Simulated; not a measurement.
Timings for PNHO: r²SCAN, CCSD(T) and more

PNHO (SMILES O[N+]#P) has 4 atoms, and is taken here with a charge of +1 and with spin multiplicity 1. A run at the CCSD(T)/def2-TZVPP level (118 basis functions) needed 13 s, on 1 thread of an Intel Xeon at 2.5 GHz (Skylake/Cascade Lake).

Neighbour distances: P–N 1.47 Å, N–O 1.27 Å, O–H 0.98 Å. Single points, computed with an electronic-structure code. Hardware for each run: 1 thread of an Intel Xeon at 2.5 GHz (Skylake/Cascade Lake).

Method   Basis                       Energy (hartree)  Correlation energy (hartree)  HOMO–LUMO gap (eV)  Wall time  Notes
PBE0     def2-TZVPD (129 functions)  −471.34275        –                             6.08                5.1 s      also forces
CCSD(T)  def2-TZVPP (118 functions)  −470.92837        −0.60452                      –                   13 s       7 frozen orbitals

No ratio is drawn from the two times, since the runs differ in settings.

Another geometry was used too. Neighbour distances: P–N 1.47 Å, N–O 1.28 Å, O–H 0.98 Å. Single point, computed with an electronic-structure code. Settings: def2-SVP (51 functions); no search from other starts. r²SCAN-D4 took 1.6 s on 1 thread of an Intel Xeon at 2.5 GHz (Skylake/Cascade Lake). Result: energy −471.24470 hartree.

The CCSD(T)/def2-TZVPP run was launched with:
    dft run input.yaml --threads 1 --pin off --max-ram 2610MiB --events-out events.jsonl --progress --plain --runs-dir runs

Times are wall-clock times, each measured once on a host shared with other jobs, which makes it rough. The times of the program are those of a development build of December 2026. Unless noted, its times include a search for a lower state from other starts. The results hold for the settings shown, and need not be converged.
